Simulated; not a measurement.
# MoHO: results and run times by method

MoHO has 3 atoms, and is taken here with a charge of +1 and with spin multiplicity 7, which need not be its ground state. A run at the CCSD(T)/def2-QZVPP level (168 basis functions) took 18 s, on one NVIDIA H100 GPU and 2 threads of an AMD EPYC 7R13 (Zen 3). Every run below took under a minute.

Neighbour distances: Mo–O 2.33 Å, O–H 0.98 Å. Single points, run with an electronic-structure code. Settings: unrestricted; core potential.

| Method | Basis | Energy (hartree) | Correlation energy (hartree) | Wall time | Hardware | Notes |
| --- | --- | --- | --- | --- | --- | --- |
| PBE | def2-SVP (50 functions) | −143.44977 | – | 6.0 s | 1 thread, Arm Neoverse V2 |  |
| r²SCAN | def2-SVP (50 functions) | −143.52688 | – | 3.6 s | 1 thread, Arm Neoverse V2 |  |
| HF | def2-SVP (50 functions) | −142.66464 | – | 0.90 s | 1 thread, Arm Neoverse V2 |  |
| HSE06 | def2-SVP (50 functions) | −143.43677 | – | 2.8 s | 1 thread, Arm Neoverse V2 |  |
| PBE0 | def2-SVP (50 functions) | −143.44116 | – | 2.5 s | 1 thread, Arm Neoverse V2 |  |
| ωB97M-V | def2-SVP (50 functions) | −143.41367 | – | 13 s | 1 thread, Arm Neoverse V2 |  |
| B2PLYP | def2-SVP (50 functions) | −143.27900 | – | 2.9 s | 1 thread, Arm Neoverse V2 | 5 frozen orbitals |
| RPA@PBE | def2-SVP (50 functions) | −142.99855 | −0.34986 | 9.5 s | 1 thread, Arm Neoverse V2 | 5 frozen orbitals |
| CCSD(T) | def2-SVP (50 functions) | −142.88034 | −0.21570 | 7.5 s | 1 thread, Arm Neoverse V2 | 5 frozen orbitals |
| CCSD(T) | def2-QZVPP (168 functions) | −143.09593 | −0.31110 | 18 s | 1 × NVIDIA H100 + 2 threads, AMD EPYC 7R13 (Zen 3) | 5 frozen orbitals |
| CCSDT(Q) | def2-SVP (50 functions) | −142.88097 | −0.21633 | 52 s | 1 thread, Arm Neoverse V2 | 5 frozen orbitals |

No ratio to PBE/def2-SVP is drawn for the higher levels, because of different hardware or settings or searches for a lower state. CCSDT(Q)/def2-SVP lies 0.63 millihartree below CCSD(T)/def2-SVP.

Another geometry was used too. Neighbour distances: Mo–O 2.32 Å, O–H 0.99 Å. The geometry need not be a minimum. Single points, run with an electronic-structure code. Settings: def2-SVP (50 functions); unrestricted; core potential. Each one ran with 1 thread of an Arm Neoverse V2.

| Method | Energy (hartree) | Correlation energy (hartree) | Wall time | Notes |
| --- | --- | --- | --- | --- |
| PBE | −143.45027 | – | 9.5 s |  |
| MP2 | −142.85688 | −0.19277 | 3.9 s | 5 frozen orbitals; also forces |

No cost ratio is given, since the runs differ in settings.

The CCSD(T)/def2-QZVPP run was launched with `dft run in.yaml --threads 2 --pin off --events-out ev --progress --plain --max-ram 24576MiB --backend cuda --devices 0, --max-vram 18GiB`.

Times are wall-clock times, each measured once on a shared host, where other jobs can slow it. Other jobs may have used the GPU too. The program was a development build of December 2026, and later builds may differ in speed. Unless noted, its times include a search for a lower state from other starts. Results belong to these settings; their convergence is not shown here.
